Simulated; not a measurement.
# Timings for B2P2: PBE, CCSD(T) and more

B2P2 has 4 atoms, and is taken here as neutral and with spin multiplicity 1. A run at the CCSD(T)/def2-TZVPD level (160 basis functions) needed 10 s, on 4 threads of an Arm Neoverse V2, building on an earlier run.

Neighbour distances: B–P 1.83 Å, B–B 1.68 Å. Single points, run with an electronic-structure code. Settings: no search from other starts. Each one ran with 4 threads of an Arm Neoverse V2.

| Method | Basis | Energy (hartree) | Correlation energy (hartree) | HOMO–LUMO gap (eV) | Wall time | Notes |
| --- | --- | --- | --- | --- | --- | --- |
| PBE-D4 | def2-TZVPD (160 functions) | −731.94615 | – | – | 0.95 s | started from an earlier run |
| r²SCAN-D4 | def2-TZVPD (160 functions) | −732.23944 | – | 0.01 | 1.9 s | started from an earlier run |
| HF | 6-31G (44 functions) | −730.55253 | – | 5.89 | 0.15 s |  |
| B3LYP-D4 | 6-31G (44 functions) | −732.21261 | – | 1.16 | 0.35 s |  |
| PBE0-D4 | def2-TZVPD (160 functions) | −731.99771 | – | 1.50 | 1.1 s | started from an earlier run |
| PBE-QIDH | def2-TZVP (136 functions) | −731.80059 | – | – | 1.4 s | 12 frozen orbitals; started from an earlier run |
| MP2 | def2-TZVP (136 functions) | −731.20389 | −0.47342 | – | 1.1 s | 12 frozen orbitals; started from an earlier run |
| CCSD(T) | def2-TZVPD (160 functions) | −731.27608 | −0.54510 | – | 10 s | 12 frozen orbitals; started from an earlier run |

No ratio to PBE-D4/def2-TZVPD is drawn for the higher levels, because of different settings or a start from an earlier run. The T1 diagnostic reaches 0.048, so coupled cluster is less dependable here than usual.

The CCSD(T)/def2-TZVPD run was launched with `dft run in.yaml --threads 4 --pin off --events-out ev --progress --plain --max-ram 3916MiB`.

Times are wall-clock times, each measured once on a host shared with other jobs, which makes it rough. The program was a development build of December 2026, and later builds may differ in speed. Results belong to these settings; their convergence is not shown here.
